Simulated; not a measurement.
# What HF and r²SCAN cost for C3H2NNa

C3H2NNa has 7 atoms, and is taken here as neutral and with spin multiplicity 1. A run at the r²SCAN-D4/def2-SVP level (81 basis functions) needed 1.1 s, on 1 thread of an Intel Xeon 6975P-C (Granite Rapids). Every run below took under ten seconds.

Neighbour distances include: Na–N 2.16 Å, Na–C 2.21 Å, C–N 1.30 Å, C–C 1.21 to 1.41 Å. Single points, computed with an electronic-structure code. Each run used 1 thread of an Intel Xeon 6975P-C (Granite Rapids).

| Method | Basis | Energy (hartree) | Wall time | Notes |
| --- | --- | --- | --- | --- |
| r²SCAN-D4 | def2-SVP (81 functions) | −332.14118 | 1.1 s | no search from other starts |
| HF | STO-3G (31 functions) | −326.81738 | 0.14 s |  |

No cost ratio is given, since the runs differ in settings.

The r²SCAN-D4/def2-SVP run was launched with `dft run input.yaml --threads 1 --pin off --max-ram 2610MiB --events-out events.jsonl --progress --plain --runs-dir runs`.

Times are wall-clock times, each measured once on a host shared with other jobs, which makes it rough. The program was a development build of December 2026, and later builds may differ in speed. Unless noted, its times include a search for a lower state from other starts. Results belong to these settings; their convergence is not shown here.
